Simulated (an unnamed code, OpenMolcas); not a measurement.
How long does CCSD(T) take for GeSiH5Cl?

GeSiH5Cl has 8 atoms, and is taken here with a charge of +1 and with spin multiplicity 2. A run at the CCSD(T)/cc-pVDZ level (88 basis functions) finished in 91 s in the unnamed code, on 1 thread of an Arm Neoverse V1.

Neighbour distances: Ge–Si 2.38 Å, Si–Cl 2.06 Å, Ge–H 1.54 Å, Si–H 1.48 Å. Single points, run with the unnamed code. Settings: cc-pVDZ (88 functions); unrestricted. Each run used 1 thread of an Arm Neoverse V1.

Method   Energy (hartree)  Correlation energy (hartree)  Wall time  Notes
BLYP     −2829.37647       –                             22 s
PBE      −2828.67696       –                             21 s
r²SCAN   −2829.26810       –                             48 s
HF       −2826.35878       –                             9.6 s
B3LYP    −2829.42021       –                             26 s
HSE06    −2828.78398       –                             29 s
ωB97M-V  −2829.15182       –                             3.6 min
B2PLYP   −2828.63813       –                             26 s       19 frozen orbitals
MP2      −2826.70072       −0.34194                      9.9 s      19 frozen orbitals
RPA@PBE  −2826.97078       −0.66010                      36 s       19 frozen orbitals
CCSD(T)  −2826.76809       −0.40931                      91 s       19 frozen orbitals

No ratio to PBE is drawn for the higher levels, because of different settings or searches for a lower state. MP2 gives 84 % of the correlation energy of CCSD(T).

The geometry is the same as above. Single points, computed with OpenMolcas 26.06. Settings: cc-pVDZ (88 functions). Each run used 1 thread of an Intel Xeon Platinum 8259CL (Cascade Lake).

Method   Energy (hartree)  Notes
PBE      −2828.67695       unrestricted
r²SCAN   −2829.26799       unrestricted
HF       −2826.35878       unrestricted
B3LYP    −2829.42020       unrestricted
CCSD(T)  −2826.76810       19 frozen orbitals; restricted open-shell

The CCSD(T) (unnamed code) run was launched with:
    dft run molecule.yaml --threads 1 --pin off --max-ram 3480MiB --events-out events.jsonl --progress --plain --runs-dir runs

Each time is the wall time of a single run on a shared host, where other jobs can slow it. The times of the unnamed code are those of a development build of December 2026. Unless noted, its times include a search for a lower state from other starts. Results belong to these settings; their convergence is not shown here.
